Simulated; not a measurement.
# The cost of calculations on CH5ClSn

CH5ClSn has 8 atoms, and is taken here as neutral and with spin multiplicity 3, which need not be its ground state. A run at the PBE0-D4/def2-TZVP level (148 basis functions) took 9.5 s, on 4 threads of an Arm Neoverse V2.

Neighbour distances: Sn–Cl 2.35 Å, Sn–C 2.13 Å, Sn–H 1.71 Å, C–H 1.09 Å. Single points, run with an electronic-structure code. Settings: def2-TZVP (148 functions); unrestricted; no search from other starts; core potential. Hardware for each run: 4 threads of an Arm Neoverse V2.
- PBE-D4 (started from an earlier run): 4.8 s; energy −715.21628 hartree
- r²SCAN-D4 (started from an earlier run): 11 s; energy −715.48320 hartree
- PBE0-D4: 9.5 s; energy −715.25950 hartree

No ratio to PBE-D4 is drawn for r²SCAN-D4 or PBE0-D4, because of different settings or a start from an earlier run.

The PBE0-D4 run was launched with `dft run in.yaml --threads 4 --pin off --events-out ev --progress --plain --max-ram 3916MiB`.

Times are wall-clock times, each measured once on a host shared with other jobs, which makes it rough. The program was a development build of December 2026, and later builds may differ in speed. Results belong to these settings; their convergence is not shown here.
